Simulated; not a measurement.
# What PBEsol and HSE06 cost for Ga33Sb32

The system is a supercell of composition Ga33Sb32 with a charge of −1 per cell. A run at the HSE06 level (65 atoms, 1×1×1 shifted k mesh) needed 52 s, on one NVIDIA GB200 GPU and 8 threads of an Arm Neoverse V2. Every run below took under a minute.

Cell: 65 atoms, edges of 12.227 Å, angles of 90°, 28.12 Å³ per atom. Single point with forces, populations and analysis of states, computed with an electronic-structure code. Settings: plane waves to 420 eV with PAW; a 1×1×1 shifted k mesh; no spin polarisation; symmetry off. HSE06 took 52 s on one NVIDIA GB200 GPU and 8 threads of an Arm Neoverse V2. Result: largest force 0.081 eV/Å.

At one k point in this cell, the results of HSE06 may be off.

Starting cell: 65 atoms, edges of 12.227 Å, angles of 90°, 28.12 Å³ per atom. Its atoms' positions may differ from those above. Relaxation of the atoms, run with an electronic-structure code. Further output: populations. Settings: plane waves to 420 eV with PAW; a 1×1×1 shifted k mesh; no spin polarisation; symmetry off. PBEsol took 10 s on one NVIDIA GB200 GPU and 8 threads of an Arm Neoverse V2. Result: gap 0.51 eV.

The HSE06 run was launched with `dft run in.yaml --threads 8 --pin off --max-ram 118750MiB --runs-dir r --events-out ev --progress --plain --backend cuda --devices 0, --max-vram 170GiB`.

Times are wall-clock times, each measured once on a host shared with other jobs, which makes it rough. Other jobs may have used the GPU too. The program was a development build of December 2026, and later builds may differ in speed. Gaps lie between the cell's highest filled and lowest empty level on the k mesh. Results belong to these settings; their convergence is not shown here.
